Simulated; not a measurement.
# Timings for C3H9ClS3Zr: LDA, CCSD(T) and more

C3H9ClS3Zr has 17 atoms, and is taken here as neutral and with spin multiplicity 1. A run at the CCSD(T)/def2-TZVPP level (443 basis functions) took 57 s, on one NVIDIA H100 GPU and 4 threads of an AMD EPYC 7R13 (Zen 3). Every run below took under a minute.

Neighbour distances include: Zr–Cl 2.36 Å, Zr–S 2.39 to 2.41 Å, Zr–C 3.01 to 3.04 Å, C–S 1.82 to 1.83 Å. Single points, run with an electronic-structure code. Settings: core potential. Hardware for each run: one NVIDIA H100 GPU and 4 threads of an AMD EPYC 7R13 (Zen 3).

| Method | Basis | Energy (hartree) | Correlation energy (hartree) | HOMO–LUMO gap (eV) | Dipole (D) | Wall time | Notes |
| --- | --- | --- | --- | --- | --- | --- | --- |
| LDA | def2-TZVPP (443 functions) | −1815.05482 | – | 3.08 | – | 3.4 s |  |
| BLYP-D4 | def2-TZVPP (443 functions) | −1821.82087 | – | 3.14 | – | 3.7 s |  |
| B97M-V | def2-TZVPP (443 functions) | −1821.49237 | – | 3.64 | – | 3.9 s |  |
| r²SCAN-D4 | def2-TZVPP (443 functions) | −1821.74324 | – | 3.54 | 2.18 | 4.5 s | also forces |
| HSE06-D4 | def2-TZVPP (443 functions) | −1821.14383 | – | 4.31 | – | 3.1 s |  |
| PBE0-D4 | def2-TZVPP (443 functions) | −1821.18291 | – | 5.07 | – | 4.0 s |  |
| r²SCANh-D4 | def2-TZVPP (443 functions) | −1821.71483 | – | 4.25 | – | 3.8 s |  |
| PBE-QIDH | def2-TZVPP (443 functions) | −1820.75450 | – | – | – | 7.0 s | 23 frozen orbitals |
| MP2 | def2-QZVPP (802 functions) | −1819.60144 | −1.76717 | – | – | 8.0 s | 23 frozen orbitals |
| RPA@PBE | def2-TZVPP (443 functions) | −1820.30177 | −2.63855 | – | – | 3.4 s | 23 frozen orbitals |
| CCSD(T) | def2-TZVPP (443 functions) | −1819.55757 | −1.77863 | – | – | 57 s | 23 frozen orbitals |

No ratio to LDA/def2-TZVPP is drawn for the higher levels, because of different settings or a GPU on a shared host.

The CCSD(T)/def2-TZVPP run was launched with `dft run in.yaml --threads 4 --pin off --events-out ev --progress --plain --max-ram 46080MiB --backend cuda --devices 0, --max-vram 37GiB`.

Each time is the wall time of a single run on a shared host, where other jobs can slow it. Other jobs may have used the GPU too. The times of the program are those of a development build of December 2026. Unless noted, its times include a search for a lower state from other starts. Results belong to these settings; their convergence is not shown here.
